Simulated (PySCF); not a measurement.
# C2H2F3O2S at 3 levels of theory: results, times and hardware

C2H2F3O2S (SMILES C=S(=O)([O-])C(F)(F)F) has 10 atoms, and is taken here with a charge of −1 and with spin multiplicity 1. A run at the ωB97X-D3(BJ)/ma-def2-TZVP level (298 basis functions) needed 17 s in PySCF, on 1 thread of an AMD EPYC 7R13 (Zen 3). Every run below took under a minute.

Neighbour distances: S–O 1.48 Å, C–S 1.63 to 1.90 Å, C–F 1.34 Å, C–H 1.09 Å. Single points, run with PySCF 2.14.0 (with in-house routines). Settings: density fitting. Hardware for each run: 1 thread of an AMD EPYC 7R13 (Zen 3).

| Method | Basis | Energy (hartree) | HOMO–LUMO gap (eV) | Wall time | Notes |
| --- | --- | --- | --- | --- | --- |
| LDA | def2-SVP (126 functions) | −920.02052 | 5.79 | 8.8 s |  |
| HF | aug-cc-pVDZ (206 functions) | −922.44932 | 8.36 | 3.3 s |  |
| ωB97X-D3(BJ) | ma-def2-TZVP (298 functions) | −926.00831 | 9.68 | 17 s | continuum solvent, benzonitrile |

No ratio to LDA/def2-SVP is drawn for ωB97X-D3(BJ)/ma-def2-TZVP, since the runs differ in settings. The highest filled level lies above zero in at least one run, where the extra charge is then held only by the finite basis.

Times are wall-clock times, each measured once on a shared host, where other jobs can slow it. The results hold for the settings shown, and need not be converged.
